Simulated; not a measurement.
# C2H6FISi at 8 levels of theory: results, times and hardware

C2H6FISi (SMILES C[Si](C)(F)I) has 11 atoms, and is taken here as neutral and with spin multiplicity 1. A run at the CCSD(T)/def2-TZVPP level (269 basis functions) needed 10 s, on one NVIDIA H100 GPU and 2 threads of an AMD EPYC 7R13 (Zen 3).

Neighbour distances: Si–I 2.45 Å, Si–F 1.60 Å, Si–C 1.85 Å, C–H 1.09 Å. Single points, computed with an electronic-structure code. Settings: core potential.

| Method | Basis | Energy (hartree) | Correlation energy (hartree) | HOMO–LUMO gap (eV) | Dipole (D) | Wall time | Hardware | Notes |
| --- | --- | --- | --- | --- | --- | --- | --- | --- |
| PBE-D4 | def2-TZVPP (269 functions) | −766.73165 | – | 5.70 | 2.39 | 4.1 s | 2 threads, AMD EPYC 7R13 (Zen 3) | also forces |
| r²SCAN-D4 | def2-TZVPP (269 functions) | −767.10187 | – | 6.35 | 2.48 | 7.5 s | 2 threads, AMD EPYC 7R13 (Zen 3) | also forces |
| B3LYP-D4 | def2-TZVPP (269 functions) | −767.23410 | – | 7.24 | 2.44 | 8.5 s | 2 threads, AMD EPYC 7R13 (Zen 3) | also forces |
| PBE0-D4 | def2-TZVPP (269 functions) | −766.80328 | – | 7.73 | – | 5.5 s | 2 threads, AMD EPYC 7R13 (Zen 3) |  |
| ωB97M-V | def2-TZVPP (269 functions) | −766.98874 | – | 11.72 | 2.48 | 18 s | 2 threads, AMD EPYC 7R13 (Zen 3) | also forces |
| B2PLYP | def2-TZVPP (269 functions) | −766.68079 | – | – | – | 9.5 s | 2 threads, AMD EPYC 7R13 (Zen 3) | 12 frozen orbitals |
| MP2 | def2-QZVPP (503 functions) | −765.96327 | −1.44919 | – | – | 5.5 s | 1 × NVIDIA H100 + 2 threads, AMD EPYC 7R13 (Zen 3) | 12 frozen orbitals |
| CCSD(T) | def2-TZVPP (269 functions) | −765.75692 | −1.26178 | – | – | 10 s | 1 × NVIDIA H100 + 2 threads, AMD EPYC 7R13 (Zen 3) | 12 frozen orbitals |

On like hardware and at like settings, r²SCAN-D4/def2-TZVPP took about 1.8 times as long as PBE-D4/def2-TZVPP, and ωB97M-V/def2-TZVPP about 4.4 times. No ratio to PBE-D4/def2-TZVPP is drawn for some of the others, since the runs differ in hardware or settings.

Neighbour distances at the start: Si–I 2.48 Å, Si–F 1.64 Å, Si–C 1.87 Å, C–H 1.11 Å. Geometry optimisation, computed with an electronic-structure code. Settings: def2-TZVP (216 functions); core potential. PBE0-D4 took 13 s on one NVIDIA H100 GPU and 2 threads of an AMD EPYC 7R13 (Zen 3). Result: energy −766.80097 hartree, dipole 2.47 D.

The CCSD(T)/def2-TZVPP run was launched with `dft run in.yaml --threads 2 --pin off --events-out ev --progress --plain --max-ram 22528MiB --backend cuda --devices 0, --max-vram 18GiB`.

Times are wall-clock times, each measured once on a shared host, where other jobs can slow it. Other jobs may have used the GPU too. The program was a development build of December 2026, and later builds may differ in speed. Unless noted, its times include a search for a lower state from other starts. Results belong to these settings; their convergence is not shown here.
